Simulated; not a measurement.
# What PBE and PBE0 cost for K2I2

K2I2 has 4 atoms, and is taken here with a charge of +1 and with spin multiplicity 2. A run at the PBE0-D4/def2-TZVP level (166 basis functions) took 12 s, on 4 threads of an Arm Neoverse V1, building on an earlier run.

Neighbour distances: K–I 3.28 Å, K–K 4.25 Å. Single points, computed with an electronic-structure code. Settings: def2-TZVP (166 functions); unrestricted; no search from other starts; core potential; started from an earlier run. Each run used 4 threads of an Arm Neoverse V1.
- PBE-D4: 7.0 s; energy −1794.75115 hartree
- r²SCAN-D4: 16 s; energy −1795.37393 hartree
- PBE0-D4: 12 s; energy −1794.89301 hartree

No ratio to PBE-D4 is drawn for r²SCAN-D4 or PBE0-D4, because of a start from an earlier run.

The PBE0-D4 run was launched with `dft run in.yaml --threads 4 --pin off --events-out ev --progress --plain --max-ram 3916MiB`.

Each time is the wall time of a single run on a host shared with other jobs, which makes it rough. The program was a development build of December 2026, and later builds may differ in speed. Results belong to these settings; their convergence is not shown here.
